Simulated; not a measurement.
# MgAl2: results and run times by method

The system is a crystal of composition MgAl2. A relaxation of cell and atoms at the r²SCAN level (12 atoms, 9×9×6 k mesh) needed 3.0 min, on 1 thread of an Arm Neoverse V2. Every run below took under five minutes.

Starting cell: 12 atoms, space group P6_3/mmc, edges of 5.440, 5.440 and 8.585 Å, angles of 90°, 90° and 120°, 18.34 Å³ per atom. Relaxations of cell and atoms, computed with an electronic-structure code. Settings: no spin polarisation.
- PBE (plane waves to 420 eV with PAW; 12×12×6 mesh): 2.5 min on 1 thread of an Arm Neoverse V1; relaxed volume 18.83 Å³/atom, no gap
- r²SCAN (plane waves to 500 eV with PAW; 9×9×6 mesh): 3.0 min on 1 thread of an Arm Neoverse V2; relaxed volume 18.35 Å³/atom, no gap

No ratio is drawn from the two times, since the runs differ in hardware and settings.

The r²SCAN run was launched with `dft run input.yaml --threads 1 --pin off --max-ram 2560MiB --backend cpu --events-out ev --progress --plain --runs-dir out`.

Times are wall-clock times, each measured once on a shared host, where other jobs can slow it. The program was a development build of December 2026, and later builds may differ in speed. The results hold for the settings shown, and need not be converged.
